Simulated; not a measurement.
How long does B2PLYP take for CoCl?

CoCl has 2 atoms, and is taken here as neutral and with spin multiplicity 7, which need not be its ground state. A run at the B2PLYP/def2-QZVPP level (170 basis functions) finished in 6.0 s, on one NVIDIA H100 GPU and 2 threads of an AMD EPYC 7R13 (Zen 3). Every run below took under five minutes.

Neighbour distances: Co–Cl 2.17 Å. Single points, computed with an electronic-structure code. Settings: unrestricted.

Method   Basis                       Energy (hartree)  Correlation energy (hartree)  Wall time  Hardware                                            Notes
BLYP     def2-QZVPP (170 functions)  −1842.90206       –                             6.5 s      1 × NVIDIA H100 + 2 threads, AMD EPYC 7R13 (Zen 3)
PBE      def2-QZVPP (170 functions)  −1842.40273       –                             5.5 s      1 × NVIDIA H100 + 2 threads, AMD EPYC 7R13 (Zen 3)
B97M-V   def2-QZVPP (170 functions)  −1842.39755       –                             9.0 s      1 × NVIDIA H100 + 2 threads, AMD EPYC 7R13 (Zen 3)
r²SCAN   def2-QZVPP (170 functions)  −1842.78784       –                             8.0 s      1 × NVIDIA H100 + 2 threads, AMD EPYC 7R13 (Zen 3)
HF       def2-QZVPP (170 functions)  −1840.81987       –                             1.9 min    1 thread, AMD EPYC 7R13 (Zen 3)
B3LYP    def2-QZVPP (170 functions)  −1842.86959       –                             3.0 s      1 × NVIDIA H100 + 2 threads, AMD EPYC 7R13 (Zen 3)
PBE0     def2-QZVPP (170 functions)  −1842.43801       –                             3.0 s      1 × NVIDIA H100 + 2 threads, AMD EPYC 7R13 (Zen 3)
ωB97M-V  def2-QZVPP (170 functions)  −1842.69993       –                             4.2 s      1 × NVIDIA H100 + 2 threads, AMD EPYC 7R13 (Zen 3)
B2PLYP   def2-QZVPP (170 functions)  −1842.40466       –                             6.0 s      1 × NVIDIA H100 + 2 threads, AMD EPYC 7R13 (Zen 3)  14 frozen orbitals
RPA@PBE  def2-SVP (49 functions)     −1840.82452       −0.55937                      24 s       1 thread, AMD EPYC                                  14 frozen orbitals
CCSD     def2-mTZVP (55 functions)   −1841.00219       −0.26895                      3.7 min    1 thread, AMD EPYC                                  14 frozen orbitals

No ratio to PBE/def2-QZVPP is drawn for the higher levels, because of different hardware or settings or searches for a lower state. The T1 diagnostic reaches 0.068, so coupled cluster is less dependable here than usual.

The B2PLYP/def2-QZVPP run was launched with:
    dft run in.yaml --threads 2 --pin off --events-out ev --progress --plain --max-ram 15360MiB --backend cuda --devices 0, --max-vram 18GiB

Each time is the wall time of a single run on a shared host, where other jobs can slow it. Other jobs may have used the GPU too. The program was a development build of December 2026, and later builds may differ in speed. Unless noted, its times include a search for a lower state from other starts. Results belong to these settings; their convergence is not shown here.
